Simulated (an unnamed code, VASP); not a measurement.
# How long does r²SCAN take for CePd2Al3?

The system is a crystal of composition CePd2Al3. A run at the r²SCAN level (6 atoms, 6×6×8 k mesh) took 4.6 s in the unnamed code, on 4 threads of an AMD EPYC 9R45 (Zen 5).

Cell: 6 atoms, space group P6/mmm, edges of 5.450, 5.450 and 4.230 Å, angles of 90°, 90° and 120°, 18.13 Å³ per atom. Single point with forces, stress and populations, computed with VASP 6.6.1. Settings: plane waves to 500 eV with PAW (Al, Ce, Pd); a 4×4×6 k mesh; spin-polarised; PBE. Result: no gap, pressure 0.2 GPa, net moment 0.48 μB.

Another cell: 6 atoms, space group P6/mmm, edges of 5.425, 5.425 and 4.234 Å, angles of 90°, 90° and 120°, 17.98 Å³ per atom. Single point with forces and stress, computed with the unnamed code. Settings: plane waves to 500 eV with PAW; a 6×6×8 k mesh; no spin polarisation. r²SCAN took 4.6 s on 4 threads of an AMD EPYC 9R45 (Zen 5). Result: no gap, pressure −0.9 GPa.

The r²SCAN run was launched with `dft run input.yaml --threads 4 --pin off --max-ram 7168MiB --backend cpu --events-out ev --progress --plain --runs-dir out`.

Each time is the wall time of a single run on a host shared with other jobs, which makes it rough. The unnamed code was a development build of December 2026, and later builds may differ in speed. Some runs may not have reached the lowest state. The results hold for the settings shown, and need not be converged.
